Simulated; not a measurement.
# Timings for C3H8SSeSi: MP2 and CCSD(T)

C3H8SSeSi has 14 atoms, and is taken here as neutral and with spin multiplicity 3, which need not be its ground state. A run at the CCSD(T)/def2-SVP level (150 basis functions) finished in 3.5 min, on 4 threads of an Arm Neoverse V1. Every run below took under five minutes.

Neighbour distances include: Si–Se 2.26 Å, Si–S 2.16 Å, C–S 1.93 Å, C–C 1.47 to 1.52 Å. Single points, computed with an electronic-structure code. Settings: unrestricted. Hardware for each run: 4 threads of an Arm Neoverse V1.
- MP2 (def2-TZVPP, 337 functions; 22 frozen orbitals): 90 s; energy −3205.66035 hartree, correlation energy −1.03387 hartree
- CCSD(T) (def2-SVP, 150 functions; 22 frozen orbitals): 3.5 min; energy −3204.90230 hartree, correlation energy −0.94337 hartree

No cost ratio is given, since the runs differ in settings.

The CCSD(T)/def2-SVP run was launched with `dft run input.yaml --threads 4 --pin off --max-ram 7830MiB --events-out events.jsonl --progress --plain --runs-dir runs`.

Each time is the wall time of a single run on a shared host, where other jobs can slow it. The times of the program are those of a development build of December 2026. Unless noted, its times include a search for a lower state from other starts. Results belong to these settings; their convergence is not shown here.
